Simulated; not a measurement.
# Timings for GdNi: PBE, B3LYP and more

The system is a crystal of composition GdNi. A run at the B3LYP level (4 atoms, 4×4×3 k mesh) finished in 3.5 min, on 2 threads of an Arm Neoverse V1.

Cell: 4 atoms, space group Cmcm, edges of 5.516, 5.516 and 4.221 Å, angles of 90°, 90° and 139.9°, 20.66 Å³ per atom. Single points with forces and stress, run with an electronic-structure code. Settings: spin-polarised.

| Method | Basis | k mesh | Gap (eV) | Pressure (GPa) | Largest force (eV/Å) | Net moment (μB) | Wall time | Hardware | Notes |
| --- | --- | --- | --- | --- | --- | --- | --- | --- | --- |
| PBE | PAW, 420 eV | 8×8×6 | none | −0.2 | 0.121 | 14.44 | 44 s | 2 threads, Arm Neoverse V2 |  |
| PBEsol | PAW, 420 eV | 20×20×16 | none | −4.5 | 0.213 | 14.43 | 14 min | 2 threads, Intel Xeon at 2.5 GHz (Skylake/Cascade Lake) | also populations |
| r²SCAN | PAW, 500 eV | 8×8×6 | none | −1.6 | 0.158 | 14.85 | 2.9 min | 2 threads, Arm Neoverse V1 | also bands on a path and band characters |
| HF | PAW, 420 eV | 4×4×3 | none | 25.3 | 1.045 | 15.42 | 7.6 min | 2 threads, Intel Xeon 6975P-C (Granite Rapids) |  |
| B3LYP | PAW, 420 eV | 4×4×3 | none | 2.3 | 0.284 | 14.75 | 3.5 min | 2 threads, Arm Neoverse V1 |  |
| HSE06 | PAW, 420 eV | 4×4×3 | none | −0.2 | 0.198 | 14.87 | 17 min | 2 threads, Arm Neoverse V1 | also bands on a path |
| PBE0 | PAW, 420 eV | 4×4×3 | none | 0.0 | 0.160 | 14.67 | 2.5 min | 2 threads, Intel Xeon Platinum 8375C (Ice Lake) | also fields on a grid |

No ratio to PBE is drawn for the higher levels, since the runs differ in hardware and settings.

The starting cell is the same as above. Relaxations of cell and atoms, computed with an electronic-structure code. Further output: populations and fields on a grid. Settings: spin-polarised.

| Method | Basis | k mesh | Relaxed volume (Å³/atom) | Gap (eV) | Net moment (μB) | Wall time | Hardware |
| --- | --- | --- | --- | --- | --- | --- | --- |
| PBEsol | PAW, 420 eV | 16×16×14 | 19.49 | none | 14.42 | 33 min | 2 threads, Arm Neoverse V1 |
| r²SCAN | PAW, 500 eV | 12×12×10 | 20.35 | none | 14.90 | 16 min | 4 threads, Intel Xeon Platinum 8259CL (Cascade Lake) |

No cost ratio is given, since the runs differ in hardware and settings.

The B3LYP run was launched with `dft run input.yaml --threads 2 --pin off --max-ram 5632MiB --backend cpu --events-out ev --progress --plain --runs-dir out`.

Times are wall-clock times, each measured once on a host shared with other jobs, which makes it rough. The times of the program are those of a development build of December 2026. With spin, its times can include a search for a lower state. The 4×4×3 mesh is coarse, and a denser one would cost more. Some runs may not have reached the lowest state. Results belong to these settings; their convergence is not shown here.
